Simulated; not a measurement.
# The cost of calculations on MoBr6

MoBr6 has 7 atoms, and is taken here as neutral and with spin multiplicity 1. A run at the RPA@PBE/def2-SVP level (223 basis functions) took 14 s, on 4 threads of an Arm Neoverse V1, building on an earlier run.

Neighbour distances: Mo–Br 2.47 Å. Single points, computed with an electronic-structure code. Settings: no search from other starts; core potential; started from an earlier run. Each one ran with 4 threads of an Arm Neoverse V1.
- PBE-D4 (def2-SVP, 223 functions): 4.9 s; energy −15509.22043 hartree, HOMO–LUMO gap 0.98 eV
- r²SCAN-D4 (def2-TZVP, 328 functions): 20 s; energy −15513.32035 hartree, HOMO–LUMO gap 1.13 eV
- PBE0-D4 (def2-SVP, 223 functions): 14 s; energy −15509.65764 hartree, HOMO–LUMO gap 2.46 eV
- MP2 (def2-SVP, 223 functions; 54 frozen orbitals): 19 s; energy −15502.07256 hartree, correlation energy −1.92753 hartree
- RPA@PBE (def2-SVP, 223 functions; 54 frozen orbitals): 14 s; energy −15502.64127 hartree, correlation energy −2.61377 hartree

No ratio to PBE-D4/def2-SVP is drawn for the higher levels, because of different settings or a start from an earlier run.

The RPA@PBE/def2-SVP run was launched with `dft run in.yaml --threads 4 --pin off --events-out ev --progress --plain --max-ram 4787MiB`.

Each time is the wall time of a single run on a shared host, where other jobs can slow it. The times of the program are those of a development build of December 2026. The results hold for the settings shown, and need not be converged.
